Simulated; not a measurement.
# How long does MP2 take for GeSiH4F2?

GeSiH4F2 has 8 atoms, and is taken here with a charge of −1 and with spin multiplicity 2. A run at the MP2/def2-SVP level (98 basis functions) finished in 3.0 s, on 1 thread of an Arm Neoverse V2. Every run below took under a minute.

Neighbour distances: Ge–Si 2.53 Å, Si–F 1.67 to 1.69 Å, Ge–H 1.57 to 1.61 Å, Si–H 1.52 Å. Single points, computed with an electronic-structure code. Settings: def2-SVP (98 functions); unrestricted. Each run used 1 thread of an Arm Neoverse V2.

| Method | Energy (hartree) | Correlation energy (hartree) | Wall time | Notes |
| --- | --- | --- | --- | --- |
| PBE | −2567.51055 | – | 4.8 s |  |
| r²SCAN | −2568.06125 | – | 12 s |  |
| HF | −2565.06530 | – | 2.5 s |  |
| B3LYP | −2568.24141 | – | 6.6 s |  |
| MP2 | −2565.77341 | −0.70811 | 3.0 s | 16 frozen orbitals |

No ratio to PBE is drawn for r²SCAN, B3LYP or MP2, because of searches for a lower state.

The MP2 run was launched with `dft run job.yaml --threads 1 --pin off --max-ram 3480MiB --events-out events.jsonl --progress --plain --runs-dir runs`.

Times are wall-clock times, each measured once on a host shared with other jobs, which makes it rough. The times of the program are those of a development build of December 2026. Unless noted, its times include a search for a lower state from other starts. The results hold for the settings shown, and need not be converged.
